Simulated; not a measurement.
# How long does CCSD(T) take for SiH4O2F?

SiH4O2F has 8 atoms, and is taken here with a charge of +1 and with spin multiplicity 1. A run at the CCSD(T)/def2-TZVPP level (191 basis functions) finished in 47 s, on 2 threads of an Intel Xeon Platinum 8223CL. Every run below took under a minute.

Neighbour distances: Si–F 1.60 Å, Si–O 1.97 Å, O–H 0.97 Å. Single points, computed with an electronic-structure code. Settings: def2-TZVPP (191 functions). Hardware for each run: 2 threads of an Intel Xeon Platinum 8223CL.
- PBE-D4: 1.6 s; energy −541.73174 hartree
- r²SCAN-D4: 2.8 s; energy −541.98738 hartree
- B3LYP-D4: 2.8 s; energy −542.16238 hartree
- PBE0-D4: 2.5 s; energy −541.75547 hartree, HOMO–LUMO gap 7.27 eV
- ωB97M-V: 7.0 s; energy −542.04707 hartree
- CCSD(T) (8 frozen orbitals): 47 s; energy −541.28658 hartree, correlation energy −0.89626 hartree

With matching settings and hardware, r²SCAN-D4 took about 1.7 times as long as PBE-D4, ωB97M-V about 4.3 times and CCSD(T) about 28 times.

The CCSD(T) run was launched with `dft run in.yaml --threads 2 --pin off --events-out ev --progress --plain --max-ram 4352MiB`.

Times are wall-clock times, each measured once on a host shared with other jobs, which makes it rough. The program was a development build of December 2026, and later builds may differ in speed. Unless noted, its times include a search for a lower state from other starts. The results hold for the settings shown, and need not be converged.
